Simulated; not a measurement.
# Zn16O15Cl: results and run times by method

The system is a supercell of composition Zn16O15Cl with a charge of −1 per cell. A run at the B3LYP level (32 atoms, 1×1×1 shifted k mesh) finished in 37 s, on 8 threads of an AMD EPYC 7R13 (Zen 3), building on an earlier run. Every run below took under a minute.

Cell: 32 atoms, edges of 6.560, 6.560 and 10.588 Å, angles of 90°, 90° and 120°, 12.33 Å³ per atom. Single points with forces, run with an electronic-structure code. Settings: plane waves to 420 eV with PAW (an earlier set); a 1×1×1 shifted k mesh; no spin polarisation; started from an earlier run. Hardware for each run: 8 threads of an AMD EPYC 7R13 (Zen 3).

| Method | Gap (eV) | Largest force (eV/Å) | Wall time | Notes |
| --- | --- | --- | --- | --- |
| PBE | 0.91 | 0.007 | 1.6 s | also populations and analysis of states |
| B3LYP | 1.96 | 0.261 | 37 s |  |

No ratio is drawn from the two times, since the runs differ in settings. From PBE to B3LYP the gap goes from 0.91 to 1.96 eV. At one k point in this cell, the results of B3LYP may be off.

The B3LYP run was launched with `dft run input.yaml --threads 8 --pin off --max-ram 18841MiB --backend cpu --events-out ev --progress --plain --runs-dir out`.

Each time is the wall time of a single run on a shared host, where other jobs can slow it. The times of the program are those of a development build of December 2026. Gaps lie between the cell's highest filled and lowest empty level on the k mesh. The 1×1×1 mesh is coarse, and a denser one would cost more. The results hold for the settings shown, and need not be converged.
